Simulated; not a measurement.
# C5H7ClSi at 2 levels of theory: results, times and hardware

C5H7ClSi (SMILES C[SiH]1C=CC=C1Cl) has 14 atoms, and is taken here as neutral and with spin multiplicity 1. A run at the r²SCAN-D4/def2-SVP level (141 basis functions) finished in 3.3 s, on 2 threads of an Intel Xeon Platinum 8259CL (Cascade Lake). Every run below took under ten seconds.

Neighbour distances include: C–Cl 1.72 Å, Si–C 1.89 to 1.91 Å, C–C 1.34 to 1.45 Å, Si–H 1.47 Å. Single points, computed with an electronic-structure code. Each one ran with 2 threads of an Intel Xeon Platinum 8259CL (Cascade Lake).
- r²SCAN-D4 (def2-SVP, 141 functions; no search from other starts): 3.3 s; energy −943.86071 hartree, HOMO–LUMO gap 3.23 eV
- HF (STO-3G, 50 functions): 0.48 s; energy −931.26256 hartree

No cost ratio is given, since the runs differ in settings.

The r²SCAN-D4/def2-SVP run was launched with `dft run input.yaml --threads 2 --pin off --max-ram 5220MiB --events-out events.jsonl --progress --plain --runs-dir runs`.

Each time is the wall time of a single run on a shared host, where other jobs can slow it. The times of the program are those of a development build of December 2026. Unless noted, its times include a search for a lower state from other starts. The results hold for the settings shown, and need not be converged.
